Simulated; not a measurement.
# How long does r²SCAN take for Cd5S5?

The system is an interface cell of composition Cd5S5. A relaxation of the atoms and part of the cell at the r²SCAN level (10 atoms, 9×9×2 k mesh) finished in 32 s, on 4 threads of an Intel Xeon 6975P-C (Granite Rapids).

Starting cell: 10 atoms, edges of 4.157, 4.157 and 16.971 Å, angles of 90°, 90° and 120°. Relaxation of the atoms and part of the cell, run with an electronic-structure code. Further output: fields on a grid. Settings: plane waves to 500 eV with PAW (an earlier set); a 9×9×2 k mesh; no spin polarisation. r²SCAN took 32 s on 4 threads of an Intel Xeon 6975P-C (Granite Rapids). Result: gap 1.57 eV.

Another structure of this composition, at the start: 10 atoms, edges of 4.191, 4.191 and 17.109 Å, angles of 90°, 90° and 120°. Relaxation of the atoms and part of the cell, computed with an electronic-structure code. Further output: fields on a grid. Settings: plane waves to 600 eV with PAW (an earlier set); a 9×9×2 k mesh; no spin polarisation. PBE took 28 s on 4 threads of an Intel Xeon 6975P-C (Granite Rapids). Result: gap 1.07 eV.

The r²SCAN run was launched with `dft run input.yaml --threads 4 --pin off --max-ram 10240MiB --backend cpu --events-out ev --progress --plain --runs-dir out`.

Times are wall-clock times, each measured once on a host shared with other jobs, which makes it rough. The times of the program are those of a development build of December 2026. Gaps lie between the cell's highest filled and lowest empty level on the k mesh. The results hold for the settings shown, and need not be converged.
